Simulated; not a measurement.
How long does CCSD(T) take for CH5FOSiTe?

CH5FOSiTe (SMILES C[Te][SiH](O)F) has 10 atoms, and is taken here as neutral and with spin multiplicity 1. A run at the CCSD(T)/def2-TZVPP level (255 basis functions) took 4.9 min, on 4 threads of an Arm Neoverse V2. Every run below took under ten minutes.

Neighbour distances include: Si–Te 2.47 Å, C–Te 2.15 Å, Si–F 1.59 Å, Si–O 1.64 Å. Single points, run with an electronic-structure code. Settings: core potential. Each one ran with 4 threads of an Arm Neoverse V2.

Method     Basis                       Energy (hartree)  Correlation energy (hartree)  HOMO–LUMO gap (eV)  Dipole (D)  Wall time  Notes
PBE-D4     def2-TZVPP (255 functions)  −773.56197        –                             3.70                2.16        2.6 s      also forces
r²SCAN-D4  def2-TZVPP (255 functions)  −773.92481        –                             4.17                2.19        5.5 s      also forces
B3LYP-D4   def2-TZVPP (255 functions)  −774.07208        –                             5.11                2.22        5.5 s      also forces
PBE0-D4    def2-TZVPP (255 functions)  −773.61504        –                             5.56                –           3.1 s
ωB97X-V    def2-TZVPP (255 functions)  −773.81106        –                             9.74                –           8.5 s
B2PLYP     def2-TZVPP (255 functions)  −773.51081        –                             –                   –           6.0 s      12 frozen orbitals
MP2        def2-QZVPP (473 functions)  −772.76601        −1.47906                      –                   –           22 s       12 frozen orbitals
CCSD(T)    def2-TZVPP (255 functions)  −772.55677        −1.29173                      –                   –           4.9 min    12 frozen orbitals

At the same numerical settings on the same kind of machine, r²SCAN-D4/def2-TZVPP took about 2.2 times as long as PBE-D4/def2-TZVPP, and B3LYP-D4/def2-TZVPP about 2.2 times. No ratio to PBE-D4/def2-TZVPP is drawn for the other higher levels, since the runs differ in settings.

The CCSD(T)/def2-TZVPP run was launched with:
    dft run in.yaml --threads 4 --pin off --events-out ev --progress --plain --max-ram 10444MiB

Each time is the wall time of a single run on a host shared with other jobs, which makes it rough. The program was a development build of December 2026, and later builds may differ in speed. Unless noted, its times include a search for a lower state from other starts. The results hold for the settings shown, and need not be converged.
